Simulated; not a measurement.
# The cost of calculations on SnSi47F8

The system is a slab of composition SnSi47F8. A run at the HSE06 level (56 atoms, 2×2×1 k mesh) finished in 34 s, on one NVIDIA GB200 GPU and 8 threads of an Arm Neoverse V2.

Cell: 56 atoms, edges of 7.683, 7.683 and 30.440 Å, angles of 90°. Single point with forces, populations and analysis of states, run with an electronic-structure code. Settings: plane waves to 420 eV with PAW; a 2×2×1 k mesh; no spin polarisation. HSE06 took 34 s on one NVIDIA GB200 GPU and 8 threads of an Arm Neoverse V2. Result: gap 1.33 eV, largest force 0.385 eV/Å.

Starting cell: 56 atoms, edges of 7.683, 7.683 and 30.440 Å, angles of 90°. Its atoms' positions may differ from those above. Relaxation of the atoms, computed with an electronic-structure code. Further output: populations. Settings: plane waves to 420 eV with PAW; a 3×3×1 k mesh; no spin polarisation. PBEsol took 11 s on one NVIDIA GB200 GPU and 8 threads of an Arm Neoverse V2. Result: gap 0.64 eV.

The HSE06 run was launched with `dft run in.yaml --threads 8 --pin off --max-ram 118750MiB --runs-dir r --events-out ev --progress --plain --backend cuda --devices 0, --max-vram 170GiB`.

Times are wall-clock times, each measured once on a shared host, where other jobs can slow it. Other jobs may have used the GPU too. The program was a development build of December 2026, and later builds may differ in speed. Gaps lie between the cell's highest filled and lowest empty level on the k mesh. The results hold for the settings shown, and need not be converged.
